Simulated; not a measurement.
# How long does HSE06 take for Ga32GeP31?

The system is a supercell of composition Ga32GeP31 with a charge of +1 per cell. A run at the HSE06 level (64 atoms, 1×1×1 shifted k mesh) took 43 s, on one NVIDIA GB200 GPU and 8 threads of an Arm Neoverse V2. Every run below took under a minute.

Cell: 64 atoms, edges of 10.877 Å, angles of 90°, 20.11 Å³ per atom. Single point with forces, populations and analysis of states, computed with an electronic-structure code. Settings: plane waves to 420 eV with PAW; a 1×1×1 shifted k mesh; spin-polarised; symmetry off. HSE06 took 43 s on one NVIDIA GB200 GPU and 8 threads of an Arm Neoverse V2. Result: largest force 0.356 eV/Å.

At one k point in this cell, the results of HSE06 may be off.

Starting cell: 64 atoms, edges of 10.877 Å, angles of 90°, 20.11 Å³ per atom. Its atoms' positions may differ from those above. Relaxation of the atoms, run with an electronic-structure code. Further output: populations. Settings: plane waves to 420 eV with PAW; a 1×1×1 shifted k mesh; no spin polarisation; symmetry off. PBEsol took 6.6 s on one NVIDIA GB200 GPU and 8 threads of an Arm Neoverse V2. Result: gap 0.08 eV.

The HSE06 run was launched with `dft run in.yaml --threads 8 --pin off --max-ram 118750MiB --runs-dir r --events-out ev --progress --plain --backend cuda --devices 0, --max-vram 170GiB`.

Each time is the wall time of a single run on a shared host, where other jobs can slow it. Other jobs may have used the GPU too. The program was a development build of December 2026, and later builds may differ in speed. With spin, its times can include a search for a lower state. Gaps lie between the cell's highest filled and lowest empty level on the k mesh. The results hold for the settings shown, and need not be converged.
